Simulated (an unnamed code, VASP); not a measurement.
# What PBE and HSE06 cost for MgIn2N2

The system is a crystal of composition MgIn2N2. A run at the HSE06 level (5 atoms, 6×6×6 k mesh) needed 2.0 min in the unnamed code, on 4 threads of an Arm Neoverse V2.

Cell: 5 atoms, space group R-3m, edges of 7.927 Å, angles of 24.1°, 14.56 Å³ per atom. Single points with forces and stress, run with the unnamed code. Settings: no spin polarisation.

| Method | Basis | k mesh | Gap (eV) | Pressure (GPa) | Largest force (eV/Å) | Wall time | Hardware | Notes |
| --- | --- | --- | --- | --- | --- | --- | --- | --- |
| PBE | PAW, 420 eV | 6×6×6 | 0.29 | 3.5 | 0.219 | 2.5 s | 4 threads, Intel Xeon at 2.5 GHz (Skylake/Cascade Lake) |  |
| r²SCAN | PAW, 500 eV | 10×10×10 | 0.60 | 0.0 | 0.001 | 9.2 s | 4 threads, Arm Neoverse V2 | also bands on a path and fields on a grid |
| HF | PAW, 420 eV | 6×6×6 | 7.38 | 0.5 | 0.941 | 2.3 min | 4 threads, Arm Neoverse V2 | also bands on a path |
| HSE06 | PAW, 420 eV | 6×6×6 | 1.11 | −1.0 | 0.202 | 2.0 min | 4 threads, Arm Neoverse V2 | also bands on a path |
| PBE0 | PAW, 420 eV | 6×6×6 | 1.70 | −1.1 | 0.222 | 2.0 min | 4 threads, Arm Neoverse V2 | also bands on a path |

On like hardware and at like settings, PBE0 took about 0.88 times as long as HF. A ratio under one can come from fewer iterations or a quieter host. From PBE to HSE06 the gap goes from 0.29 to 1.11 eV.

The cell is the same as above. Single points with forces and stress, computed with VASP 6.6.1. Settings: plane waves to 520 eV with PAW (In_d, Mg, N); no spin polarisation.

| Method | k mesh | Gap (eV) | Pressure (GPa) | Largest force (eV/Å) | Notes |
| --- | --- | --- | --- | --- | --- |
| PBE | 10×10×10 | 0.24 | 3.4 | 0.235 |  |
| r²SCAN | 10×10×10 | 0.62 | 0.1 | 0.066 |  |
| HSE06 | 4×4×4 | 1.11 | −1.1 | 0.184 | PRECFOCK = Fast |

The gap is 0.38 eV wider with r²SCAN than with PBE.

Starting cell: 5 atoms, space group R-3m, edges of 8.003 Å, angles of 24.1°, 14.98 Å³ per atom. Relaxations of cell and atoms, computed with the unnamed code. Settings: an 8×8×8 k mesh; no spin polarisation. Each one ran with 4 threads of an Arm Neoverse V2.

| Method | Basis | Relaxed volume (Å³/atom) | Gap (eV) | Wall time |
| --- | --- | --- | --- | --- |
| LDA | PAW, 420 eV | 13.97 | 0.43 | 13 s |
| r²SCAN | PAW, 500 eV | 14.56 | 0.61 | 22 s |

No cost ratio is given, since the runs differ in settings.

The HSE06 (unnamed code) run was launched with `dft run input.yaml --threads 4 --pin off --max-ram 5529MiB --backend cpu --events-out ev --progress --plain --runs-dir out`.

Times are wall-clock times, each measured once on a host shared with other jobs, which makes it rough. The times of the unnamed code are those of a development build of December 2026. Gaps are read on the k mesh, which can miss the band edges. Results belong to these settings; their convergence is not shown here.
